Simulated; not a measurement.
# Timings for Pd2Ag: PBE, CCSD(T) and more

Pd2Ag has 3 atoms, and is taken here with a charge of −1 and with spin multiplicity 1. A run at the CCSD(T)/def2-TZVPD level (120 basis functions) finished in 19 s, on 4 threads of an Arm Neoverse V2, building on an earlier run. Every run below took under a minute.

Neighbour distances: Pd–Ag 2.60 Å, Pd–Pd 2.59 Å. Single points, computed with an electronic-structure code. Settings: def2-TZVPD (120 functions); no search from other starts; core potential; started from an earlier run. Each one ran with 4 threads of an Arm Neoverse V2.

| Method | Energy (hartree) | Correlation energy (hartree) | HOMO–LUMO gap (eV) | Wall time | Notes |
| --- | --- | --- | --- | --- | --- |
| PBE-D4 | −402.95027 | – | 0.42 | 1.1 s |  |
| r²SCAN-D4 | −403.01233 | – | 0.61 | 2.2 s |  |
| B3LYP-D4 | −403.03019 | – | 1.65 | 1.4 s |  |
| CAM-B3LYP-D4 | −402.74757 | – | 3.94 | 1.6 s |  |
| ωB97X-V | −402.74157 | – | 5.64 | 4.2 s |  |
| B2PLYP | −402.42950 | – | – | 2.5 s | no frozen orbitals |
| RPA@PBE | −402.07211 | −1.97797 | – | 2.5 s | no frozen orbitals |
| CCSD(T) | −401.63920 | −1.44642 | – | 19 s | no frozen orbitals |

No ratio to PBE-D4 is drawn for the higher levels, because of a start from an earlier run. The highest filled level lies above zero in at least one run, where the extra charge is then held only by the finite basis.

The CCSD(T) run was launched with `dft run in.yaml --threads 4 --pin off --events-out ev --progress --plain --max-ram 3916MiB`.

Times are wall-clock times, each measured once on a shared host, where other jobs can slow it. The times of the program are those of a development build of December 2026. Results belong to these settings; their convergence is not shown here.
